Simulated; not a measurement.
# How long does HSE06 take for ScSn23O47?

The system is a supercell of composition ScSn23O47. A run at the HSE06 level (71 atoms, 1×1×1 k mesh) needed 1.9 min, on 8 threads of an Intel Xeon 6975P-C (Granite Rapids), building on an earlier run. Every run below took under five minutes.

Cell: 71 atoms, edges of 9.655, 9.655 and 9.714 Å, angles of 90°, 12.75 Å³ per atom. Single points with forces, run with an electronic-structure code. Settings: spin-polarised; total moment held. Each one ran with 8 threads of an Intel Xeon 6975P-C (Granite Rapids).
- PBE (plane waves to 420 eV with PAW (an earlier set); 2×2×2 shifted mesh; started from an earlier run; also populations, field gradients and analysis of states): 60 s; gap 0.10 eV, largest force 0.448 eV/Å, net moment 1.00 μB
- r²SCAN (plane waves to 500 eV with PAW (an earlier set); 1×1×1 mesh): 19 s; gap 0.14 eV, largest force 0.331 eV/Å, net moment 1.00 μB
- HSE06 (plane waves to 420 eV with PAW (an earlier set); 1×1×1 mesh; started from an earlier run; also populations, field gradients and analysis of states): 1.9 min; gap 0.40 eV, largest force 0.419 eV/Å, net moment 1.00 μB

No ratio to PBE is drawn for r²SCAN or HSE06, since the runs differ in settings. At one k point in this cell, the results of HSE06 may be off.

The HSE06 run was launched with `dft run input.yaml --threads 8 --pin off --max-ram 19783MiB --backend cpu --events-out ev --progress --plain --runs-dir out`.

Each time is the wall time of a single run on a shared host, where other jobs can slow it. The times of the program are those of a development build of December 2026. With spin, its times can include a search for a lower state. Gaps lie between the cell's highest filled and lowest empty level on the k mesh. The results hold for the settings shown, and need not be converged.
